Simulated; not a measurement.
CH6InSi2 at 2 levels of theory: results, times and hardware

CH6InSi2 has 10 atoms, and is taken here with a charge of +1 and with spin multiplicity 1. A run at the r²SCAN-D4/def2-SVP level (106 basis functions) took 2.2 s, on 2 threads of an Intel Xeon Platinum 8259CL (Cascade Lake). Every run below took under ten seconds.

Neighbour distances: In–Si 3.07 Å, Si–C 1.91 to 1.92 Å, Si–H 1.46 to 1.50 Å, C–H 1.09 Å. Single points, computed with an electronic-structure code. Each one ran with 2 threads of an Intel Xeon Platinum 8259CL (Cascade Lake).

Method     Basis                     Energy (hartree)  HOMO–LUMO gap (eV)  Wall time  Notes
r²SCAN-D4  def2-SVP (106 functions)  −810.33727        2.05                2.2 s      no search from other starts; core potential
HF         STO-3G (56 functions)     −6294.80760       –                   0.97 s

No ratio is drawn from the two times, since the runs differ in settings.

The r²SCAN-D4/def2-SVP run was launched with:
    dft run input.yaml --threads 2 --pin off --max-ram 4350MiB --events-out events.jsonl --progress --plain --runs-dir runs

Times are wall-clock times, each measured once on a host shared with other jobs, which makes it rough. The times of the program are those of a development build of December 2026. Unless noted, its times include a search for a lower state from other starts. Results belong to these settings; their convergence is not shown here.
